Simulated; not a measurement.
# CHF2LiO2: results and run times by method

CHF2LiO2 has 7 atoms, and is taken here as neutral and with spin multiplicity 1. A run at the r²SCAN-D4/def2-SVP level (84 basis functions) needed 5.4 s, on 1 thread of an AMD EPYC (Zen 3). Every run below took under ten seconds.

Neighbour distances include: O–F 1.39 Å, C–O 1.12 Å, Li–F 1.58 Å, Li–O 1.90 Å. No bond of normal length joins CFLiO and HOF, which come within 1.69 Å. Single points, computed with an electronic-structure code. Each one ran with 1 thread of an AMD EPYC (Zen 3).
- r²SCAN-D4 (def2-SVP, 84 functions; no search from other starts): 5.4 s; energy −395.79812 hartree
- HF (STO-3G, 31 functions): 1.2 s; energy −389.03172 hartree

No cost ratio is given, since the runs differ in settings.

The r²SCAN-D4/def2-SVP run was launched with `dft run input.yaml --threads 1 --pin off --max-ram 2610MiB --events-out events.jsonl --progress --plain --runs-dir runs`.

Each time is the wall time of a single run on a host shared with other jobs, which makes it rough. The program was a development build of December 2026, and later builds may differ in speed. Unless noted, its times include a search for a lower state from other starts. The results hold for the settings shown, and need not be converged.
